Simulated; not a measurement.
# C4H7GaS at 2 levels of theory: results, times and hardware

C4H7GaS (SMILES C#C[CH2][GaH][CH2]S) has 13 atoms, and is taken here as neutral and with spin multiplicity 1. A run at the r²SCAN-D4/def2-SVP level (141 basis functions) finished in 6.6 s, on 2 threads of an AMD EPYC (Zen 3). Every run below took under ten seconds.

Neighbour distances include: Ga–C 2.06 to 2.07 Å, C–S 1.83 Å, C–C 1.20 to 1.44 Å, Ga–H 1.59 Å. Single points, run with an electronic-structure code. Each one ran with 2 threads of an AMD EPYC (Zen 3).
- r²SCAN-D4 (def2-SVP, 141 functions; no search from other starts): 6.6 s; energy −2478.97055 hartree, HOMO–LUMO gap 3.61 eV
- HF (STO-3G, 54 functions): 3.6 s; energy −2447.62065 hartree

No ratio is drawn from the two times, since the runs differ in settings.

The r²SCAN-D4/def2-SVP run was launched with `dft run input.yaml --threads 2 --pin off --max-ram 5220MiB --events-out events.jsonl --progress --plain --runs-dir runs`.

Each time is the wall time of a single run on a shared host, where other jobs can slow it. The times of the program are those of a development build of December 2026. Unless noted, its times include a search for a lower state from other starts. Results belong to these settings; their convergence is not shown here.
